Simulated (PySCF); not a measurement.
AgBCl3 at 4 levels of theory: results, times and hardware

AgBCl3 has 5 atoms, and is taken here with a charge of +1 and with spin multiplicity 1. A run at the PBE0-D3(BJ)/def2-TZVP level (182 basis functions) finished in 13 s in PySCF, on 1 thread of an Arm Neoverse N1. Every run below took under a minute.

Neighbour distances: Ag–Cl 2.70 to 2.71 Å, B–Cl 1.69 to 1.78 Å. Single points, computed with PySCF 2.14.0 (with in-house routines). Settings: def2-TZVP (182 functions); density fitting; core potential. Each one ran with 1 thread of an Arm Neoverse N1.

Method       Energy (hartree)  HOMO–LUMO gap (eV)  Wall time
BLYP-D3(BJ)  −1552.31265       2.94                27 s
OPBE         −1552.56973       3.59                26 s
TPSS-D3(BJ)  −1552.36956       3.45                38 s
PBE0-D3(BJ)  −1551.86885       5.58                13 s

On like hardware and at like settings, PBE0-D3(BJ) took about 0.48 times as long as BLYP-D3(BJ). A ratio under one can come from fewer iterations or a quieter host. No ratio to BLYP-D3(BJ) is drawn for TPSS-D3(BJ), since the runs differ in settings.

Each time is the wall time of a single run on a shared host, where other jobs can slow it. Results belong to these settings; their convergence is not shown here.
